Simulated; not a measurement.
# How long does PBE0 take for C2H7GaO3?

C2H7GaO3 (SMILES CC[O][Ga]([OH])[OH]) has 13 atoms, and is taken here as neutral and with spin multiplicity 3, which need not be its ground state. A run at the PBE0/def2-SVPD level (203 basis functions) needed 47 s, on 2 threads of an Arm Neoverse V2. Every run below took under a minute.

Neighbour distances include: Ga–O 1.77 to 1.78 Å, C–O 1.41 Å, C–C 1.52 Å, O–H 0.96 Å. Single point, computed with an electronic-structure code. Settings: def2-SVPD (203 functions); unrestricted. PBE0 took 47 s on 2 threads of an Arm Neoverse V2. Result: energy −2229.78769 hartree.

Another geometry was used too. Neighbour distances include: Ga–O 1.74 to 1.77 Å, C–O 1.41 Å, C–C 1.52 Å, O–H 0.96 Å. Single point, run with an electronic-structure code. Settings: def2-SVP (137 functions); unrestricted; no search from other starts. r²SCAN-D4 took 11 s on 2 threads of an Arm Neoverse V2. Result: energy −2230.17881 hartree.

The PBE0/def2-SVPD run was launched with `dft run input.yaml --threads 2 --pin off --max-ram 6090MiB --events-out events.jsonl --progress --plain --runs-dir runs`.

Times are wall-clock times, each measured once on a shared host, where other jobs can slow it. The times of the program are those of a development build of December 2026. Unless noted, its times include a search for a lower state from other starts. The results hold for the settings shown, and need not be converged.
